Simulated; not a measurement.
# The cost of calculations on B5N5

B5N5 has 10 atoms, and is taken here as neutral and with spin multiplicity 3, which need not be its ground state. A run at the PBE0-D4/def2-TZVP level (310 basis functions) took 3.5 min, on 4 threads of an Arm Neoverse V2. Every run below took under five minutes.

Neighbour distances: B–N 1.33 Å. Single points, run with an electronic-structure code. Settings: def2-TZVP (310 functions); unrestricted; no search from other starts. Hardware for each run: 4 threads of an Arm Neoverse V2.
- PBE-D4 (started from an earlier run): 26 s; energy −397.72773 hartree
- r²SCAN-D4 (started from an earlier run): 77 s; energy −397.99330 hartree
- PBE0-D4: 3.5 min; energy −397.72217 hartree

No ratio to PBE-D4 is drawn for r²SCAN-D4 or PBE0-D4, because of different settings or a start from an earlier run.

The PBE0-D4 run was launched with `dft run in.yaml --threads 4 --pin off --events-out ev --progress --plain --max-ram 4787MiB`.

Each time is the wall time of a single run on a shared host, where other jobs can slow it. The program was a development build of December 2026, and later builds may differ in speed. The results hold for the settings shown, and need not be converged.
